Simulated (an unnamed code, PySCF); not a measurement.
What PBE and CCSD(T) cost for CH5InS

CH5InS has 8 atoms, and is taken here as neutral and with spin multiplicity 1. A run at the CCSD(T)/def2-TZVPP level (193 basis functions) took 73 s in the unnamed code, on 4 threads of an Arm Neoverse N1, building on an earlier run.

Neighbour distances: In–S 2.40 Å, C–S 1.84 Å, In–H 1.72 Å, C–H 1.09 Å. Single points, run with the unnamed code. Settings: no search from other starts; core potential; started from an earlier run. Each one ran with 4 threads of an Arm Neoverse N1.

Method     Basis                       Energy (hartree)  Correlation energy (hartree)  HOMO–LUMO gap (eV)  Dipole (D)  Wall time  Notes
BLYP-D4    def2-TZVP (148 functions)   −629.40679        –                             3.34                –           2.0 s
PBE-D4     def2-TZVP (148 functions)   −629.24415        –                             3.44                –           1.8 s
B97M-V     def2-TZVP (148 functions)   −629.37668        –                             3.73                –           8.0 s
r²SCAN-D4  def2-TZVP (148 functions)   −629.48918        –                             3.91                1.56        4.5 s      also forces
HF         def2-TZVP (148 functions)   −627.55130        –                             10.12               –           1.1 s
HSE06-D4   def2-TZVP (148 functions)   −629.27282        –                             4.47                –           2.6 s
PBE0-D4    def2-TZVP (148 functions)   −629.28474        –                             5.22                –           2.4 s
ωB97X-V    def2-TZVP (148 functions)   −629.37842        –                             9.22                –           7.0 s
MP2        def2-TZVP (148 functions)   −628.18127        −0.62997                      –                   –           1.9 s      10 frozen orbitals
RPA@PBE    def2-TZVP (148 functions)   −628.51849        −1.01504                      –                   –           4.2 s      10 frozen orbitals
CCSD(T)    def2-TZVPP (193 functions)  −628.25969        −0.70700                      –                   –           73 s       10 frozen orbitals

No ratio to PBE-D4/def2-TZVP is drawn for the higher levels, because of different settings or a start from an earlier run.

Another geometry was used too. Neighbour distances: In–S 2.37 Å, C–S 1.82 Å, In–H 1.71 to 1.72 Å, C–H 1.09 Å. Single points, computed with PySCF 2.14.0. Each one ran with 1 thread of an Intel Xeon at 2.7 GHz.

Method  Basis                    Energy (hartree)  Correlation energy (hartree)  HOMO–LUMO gap (eV)  Dipole (D)  Notes
TPSS    def2-SVP (83 functions)  −629.23942        –                             3.74                1.46        core potential; also forces
HF      def2-SVP (83 functions)  −627.36014        –                             10.37               1.82        core potential; also forces
PBE0    def2-SVP (83 functions)  −629.08772        –                             5.28                1.54        core potential; also forces
B2PLYP  def2-SVP (83 functions)  −628.80360        –                             –                   –           10 frozen orbitals; core potential
MP2     STO-3G (46 functions)    −6116.50105       −0.10605                      –                   –           24 frozen orbitals; also forces

The CCSD(T)/def2-TZVPP run was launched with:
    dft run in.yaml --threads 4 --pin off --events-out ev --progress --plain --max-ram 3916MiB

Each time is the wall time of a single run on a shared host, where other jobs can slow it. The times of the unnamed code are those of a development build of December 2026. The results hold for the settings shown, and need not be converged.
